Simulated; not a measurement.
# In2Br4Cl2: results and run times by method

In2Br4Cl2 has 8 atoms, and is taken here with a charge of +1 and with spin multiplicity 2. A run at the PBE0-D4/def2-TZVP level (366 basis functions) needed 18 s, on one NVIDIA H100 GPU and 2 threads of an AMD EPYC 7R13 (Zen 3). Every run below took under a minute.

Neighbour distances: In–Br 2.46 Å, In–Cl 2.54 Å. Single points, run with an electronic-structure code. Settings: def2-TZVP (366 functions); unrestricted; no search from other starts; core potential. Each run used one NVIDIA H100 GPU and 2 threads of an AMD EPYC 7R13 (Zen 3).
- BLYP-D4 (started from an earlier run): 13 s; energy −11597.37888 hartree
- PBE-D4 (started from an earlier run): 13 s; energy −11595.43850 hartree
- PBE0-D4: 18 s; energy −11595.84334 hartree

No ratio to PBE-D4 is drawn for PBE0-D4, since the runs differ in settings.

The PBE0-D4 run was launched with `dft run in.yaml --threads 2 --pin off --events-out ev --progress --plain --max-ram 32768MiB --backend cuda --devices 0, --max-vram 18GiB`.

Times are wall-clock times, each measured once on a shared host, where other jobs can slow it. Other jobs may have used the GPU too. The times of the program are those of a development build of December 2026. The results hold for the settings shown, and need not be converged.
